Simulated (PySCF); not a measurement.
# What BLYP and ωB97X-D cost for C5H8FNSi

C5H8FNSi (SMILES N#CC1C[SiH2]C(F)C1) has 16 atoms, and is taken here as neutral and with spin multiplicity 1. An NMR calculation at the ωB97X-D/pcSseg-1 level (183 basis functions) took 1.7 min in PySCF, on 1 thread of an Intel Xeon at 2.5 GHz. Every run below took under five minutes.

Neighbour distances include: Si–C 1.90 to 1.92 Å, C–F 1.39 Å, C–N 1.16 Å, C–C 1.46 to 1.55 Å. NMR calculations, run with PySCF 2.14.0 (with in-house routines). Settings: pcSseg-1 (183 functions); density fitting. Each one ran with 1 thread of an Intel Xeon at 2.5 GHz.

| Method | Mean C shielding (ppm) | Mean H shielding (ppm) | HOMO–LUMO gap (eV) | Wall time | Notes |
| --- | --- | --- | --- | --- | --- |
| BLYP | 114.0 | 28.54 | 6.43 | 1.8 min |  |
| ωB97X-D | 124.2 | 28.49 | 12.35 | 1.7 min | continuum solvent, chloroform; also field gradients and fields on a grid |

No ratio is drawn from the two times, since the runs differ in settings.

Times are wall-clock times, each measured once on a shared host, where other jobs can slow it. The results hold for the settings shown, and need not be converged.
